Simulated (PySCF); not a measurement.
# Timings for C7H6ClF: mPW1PW91 and PBE0

C7H6ClF (SMILES FC1=C(Cl)CC=CC=C1) has 15 atoms, and is taken here as neutral and with spin multiplicity 1. An NMR calculation at the PBE0/pcSseg-1 level (190 basis functions) took 17 s in PySCF, on 1 thread of an AMD EPYC 9B45 (Zen 5). Every run below took under a minute.

Neighbour distances: C–Cl 1.72 Å, C–F 1.36 Å, C–C 1.34 to 1.50 Å, C–H 1.08 to 1.09 Å. NMR calculations with field gradients, run with PySCF 2.14.0 (with in-house routines). Settings: pcSseg-1 (190 functions); density fitting. Hardware for each run: 1 thread of an AMD EPYC 9B45 (Zen 5).

| Method | Mean C shielding (ppm) | Mean H shielding (ppm) | HOMO–LUMO gap (eV) | Wall time |
| --- | --- | --- | --- | --- |
| PBE0 | 66.7 | 26.52 | 5.20 | 17 s |
| mPW1PW91 | 65.8 | 26.59 | 5.21 | 17 s |

No ratio is drawn from the two times, since the runs differ in settings.

Each time is the wall time of a single run on a shared host, where other jobs can slow it. The results hold for the settings shown, and need not be converged.
